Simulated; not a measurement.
# What PBE and HSE06 cost for SrAl4

The system is a crystal of composition SrAl4. A run at the HSE06 level (5 atoms, 8×8×8 k mesh) finished in 86 s, on 4 threads of an Intel Xeon 6975P-C (Granite Rapids). Every run below took under five minutes.

Cell: 5 atoms, space group I4/mmm, edges of 6.451 Å, angles of 139.6°, 139.6° and 58.5°, 22.39 Å³ per atom. Single points with forces, stress, populations and fields on a grid, computed with an electronic-structure code. Settings: no spin polarisation. Hardware for each run: 4 threads of an Intel Xeon 6975P-C (Granite Rapids).
- PBE (plane waves to 420 eV with PAW; 10×10×10 mesh; also bands on a path, DOS and Bader charges): 23 s; no gap, pressure 0.0 GPa, largest force 0.000 eV/Å
- r²SCAN (plane waves to 500 eV with PAW; 10×10×10 mesh): 4.6 s; no gap, pressure −0.5 GPa, largest force 0.053 eV/Å
- HSE06 (plane waves to 420 eV with PAW; 8×8×8 mesh): 86 s; no gap, pressure −0.5 GPa, largest force 0.002 eV/Å

No ratio to PBE is drawn for r²SCAN or HSE06, since the runs differ in settings.

Starting cell: 5 atoms, space group I4/mmm, edges of 6.426 Å, angles of 139.5°, 139.5° and 58.6°, 22.14 Å³ per atom. Relaxations of cell and atoms, run with an electronic-structure code. Settings: a 12×12×12 k mesh; no spin polarisation. Each one ran with 1 thread of an Arm Neoverse V1.
- PBE (plane waves to 420 eV with PAW): 69 s; relaxed volume 22.38 Å³/atom, no gap
- r²SCAN (plane waves to 500 eV with PAW): 2.8 min; relaxed volume 22.21 Å³/atom, no gap

No cost ratio is given, since the runs differ in settings.

The HSE06 run was launched with `dft run input.yaml --threads 4 --pin off --max-ram 7168MiB --backend cpu --events-out ev --progress --plain --runs-dir out`.

Times are wall-clock times, each measured once on a shared host, where other jobs can slow it. The program was a development build of December 2026, and later builds may differ in speed. The results hold for the settings shown, and need not be converged.
